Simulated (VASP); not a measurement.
# The cost of calculations on KAgSb

The system is a crystal of composition KAgSb. A run at the r²SCAN level (6 atoms, 8×8×4 k mesh) took 21 min in VASP, with 1 MPI rank on an AMD EPYC (Zen 5).

Cell: 6 atoms, space group P6_3/mmc, edges of 4.669, 4.669 and 10.798 Å, angles of 90°, 90° and 120°, 33.97 Å³ per atom. Single point with forces and stress, computed with VASP 6.6.1. Settings: plane waves to 500 eV with PAW (Ag, K_sv, Sb); an 8×8×3 k mesh; no spin polarisation. PBE took 3.4 min with 1 MPI rank on an AMD EPYC (Zen 5). Result: no gap, pressure 0.2 GPa.

Another cell: 6 atoms, space group P6_3/mmc, edges of 4.874, 4.874 and 9.247 Å, angles of 90°, 90° and 60°, 31.70 Å³ per atom. Single point with forces and stress, run with VASP 6.6.1. Settings: plane waves to 550 eV with PAW (Ag, K_sv, Sb); an 8×8×4 k mesh; no spin polarisation. r²SCAN took 21 min with 1 MPI rank on an AMD EPYC (Zen 5). Result: no gap, pressure 3.6 GPa.

The time of r²SCAN includes a first step with PBE, which took 4.8 min.

Each step of the r²SCAN run was launched with `mpirun -np 1 vasp_std > vasp.out`.

Times are wall-clock times, each measured once on a host shared with other jobs, which makes it rough. Results belong to these settings; their convergence is not shown here.
